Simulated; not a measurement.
# GaBSiH4SClF at 2 levels of theory: results, times and hardware

GaBSiH4SClF has 10 atoms, and is taken here with a charge of −1 and with spin multiplicity 2. A run at the PBE-QIDH/def2-mTZVP level (152 basis functions) took 20 s, on 4 threads of an Intel Xeon 6975P-C (Granite Rapids). Every run below took under a minute.

Neighbour distances include: Ga–Si 2.42 Å, Si–S 2.15 Å, B–Cl 1.80 Å, B–Si 2.02 Å. Single points with forces, computed with an electronic-structure code. Settings: def2-mTZVP (152 functions); unrestricted. Each run used 4 threads of an Intel Xeon 6975P-C (Granite Rapids).

| Method | Energy (hartree) | Wall time | Notes |
| --- | --- | --- | --- |
| PBE0-D3(BJ) | −3199.23578 | 8.5 s |  |
| PBE-QIDH | −3198.51571 | 20 s | 26 frozen orbitals |

No ratio is drawn from the two times, because of searches for a lower state.

The PBE-QIDH run was launched with `dft run in.yaml --threads 4 --pin off --events-out ev --progress --plain --max-ram 10444MiB`.

Each time is the wall time of a single run on a host shared with other jobs, which makes it rough. The program was a development build of December 2026, and later builds may differ in speed. Unless noted, its times include a search for a lower state from other starts. Results belong to these settings; their convergence is not shown here.
